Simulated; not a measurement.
# What PBE and HSE06 cost for ZnIn16P16

The system is a supercell of composition ZnIn16P16 with a charge of +2 per cell. A run at the HSE06 level (33 atoms, 1×1×1 shifted k mesh) took 53 s, on 8 threads of an Intel Xeon Platinum 8488C (Sapphire Rapids), building on an earlier run.

Cell: 33 atoms, edges of 10.233 Å, angles of 109.5°, 25.00 Å³ per atom. Single points with forces, computed with an electronic-structure code. Settings: a 1×1×1 shifted k mesh; no spin polarisation. Each run used 8 threads of an Intel Xeon Platinum 8488C (Sapphire Rapids).
- PBE (plane waves to 550 eV with PAW (an earlier set)): 7.2 s; gap 1.28 eV, largest force 0.010 eV/Å
- r²SCAN (plane waves to 500 eV with PAW (an earlier set)): 8.8 s; gap 1.59 eV, largest force 0.068 eV/Å
- HSE06 (plane waves to 420 eV with PAW (an earlier set); started from an earlier run; also populations and analysis of states): 53 s; largest force 0.038 eV/Å

No ratio to PBE is drawn for r²SCAN or HSE06, since the runs differ in settings. At one k point in this cell, the results of HSE06 may be off.

The HSE06 run was launched with `dft run input.yaml --threads 8 --pin off --max-ram 18841MiB --backend cpu --events-out ev --progress --plain --runs-dir out`.

Times are wall-clock times, each measured once on a shared host, where other jobs can slow it. The program was a development build of December 2026, and later builds may differ in speed. Gaps lie between the cell's highest filled and lowest empty level on the k mesh. The 1×1×1 mesh is coarse, and a denser one would cost more. The results hold for the settings shown, and need not be converged.
